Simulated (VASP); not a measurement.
# Ti3Se: results and run times by method

The system is a crystal of composition Ti3Se. A relaxation of cell and atoms at the r²SCAN level (4 atoms, 4×4×4 k mesh) took 2.3 min in VASP, with 1 MPI rank on an Intel Xeon 6975P-C (Granite Rapids).

Starting cell: 4 atoms, space group Pm-3m, edges of 4.113 Å, angles of 90°, 17.40 Å³ per atom. Relaxations of cell and atoms, run with VASP 6.6.1. Settings: plane waves to 600 eV with PAW (Se, Ti_sv); a 4×4×4 k mesh; no spin polarisation.
- PBE: 70 s with 1 MPI rank on an Intel Xeon Platinum 8488C (Sapphire Rapids); relaxed volume 15.88 Å³/atom, no gap
- r²SCAN: 2.3 min with 1 MPI rank on an Intel Xeon 6975P-C (Granite Rapids); relaxed volume 15.75 Å³/atom, no gap

No cost ratio is given, since the runs differ in hardware and settings. The cell relaxes to 15.75 Å³ per atom with r²SCAN, against 15.88 with PBE. The time of r²SCAN includes a first step with PBE, which took 8.9 s.

Each step of the r²SCAN run was launched with `mpirun -np 1 vasp_std > vasp.out`.

Each time is the wall time of a single run on a shared host, where other jobs can slow it. The results hold for the settings shown, and need not be converged.
